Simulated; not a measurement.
CH5FInNSi: results and run times by method

CH5FInNSi has 10 atoms, and is taken here as neutral and with spin multiplicity 1. A run at the CCSD(T)/def2-TZVPP level (255 basis functions) needed 3.4 min, on 4 threads of an AMD EPYC 7B13 (Zen 3).

Neighbour distances include: In–Si 2.74 Å, Si–C 1.88 Å, C–F 1.34 Å, C–N 1.34 Å. Single points, computed with an electronic-structure code. Settings: core potential. Hardware for each run: 4 threads of an AMD EPYC 7B13 (Zen 3).

Method    Basis                       Energy (hartree)  Correlation energy (hartree)  HOMO–LUMO gap (eV)  Dipole (D)  Wall time  Notes
LDA       def2-TZVPP (255 functions)  −672.44447        –                             1.54                –           1.6 s
BLYP-D4   def2-TZVPP (255 functions)  −675.30653        –                             1.54                –           2.3 s
B97M-V    def2-TZVPP (255 functions)  −675.25397        –                             1.77                –           7.5 s
r²SCAN    def2-TZVPP (255 functions)  −675.31849        –                             –                   3.60        4.9 s      also forces
HSE06-D4  def2-TZVPP (255 functions)  −675.02795        –                             2.35                –           3.9 s
LC-ωPBE   def2-TZVPP (255 functions)  −675.16174        –                             6.95                –           3.0 s
PBE0-D4   def2-TZVPP (255 functions)  −675.04455        –                             3.07                –           3.3 s
PBE-QIDH  def2-TZVPP (255 functions)  −674.70678        –                             –                   –           7.0 s      12 frozen orbitals
MP2       def2-QZVPP (473 functions)  −674.11616        −1.28689                      –                   –           31 s       12 frozen orbitals
RPA@PBE   def2-TZVPP (255 functions)  −674.36137        −1.62758                      –                   –           7.0 s      12 frozen orbitals
CCSD(T)   def2-TZVPP (255 functions)  −673.91666        −1.10605                      –                   –           3.4 min    12 frozen orbitals

At the same numerical settings on the same kind of machine, PBE-QIDH/def2-TZVPP took about 4.5 times as long as LDA/def2-TZVPP, RPA@PBE/def2-TZVPP about 4.5 times and CCSD(T)/def2-TZVPP about 130 times. No ratio to LDA/def2-TZVPP is drawn for r²SCAN/def2-TZVPP or MP2/def2-QZVPP, since the runs differ in settings.

The CCSD(T)/def2-TZVPP run was launched with:
    dft run in.yaml --threads 4 --pin off --events-out ev --progress --plain --max-ram 10444MiB

Times are wall-clock times, each measured once on a shared host, where other jobs can slow it. The times of the program are those of a development build of December 2026. Unless noted, its times include a search for a lower state from other starts. The results hold for the settings shown, and need not be converged.
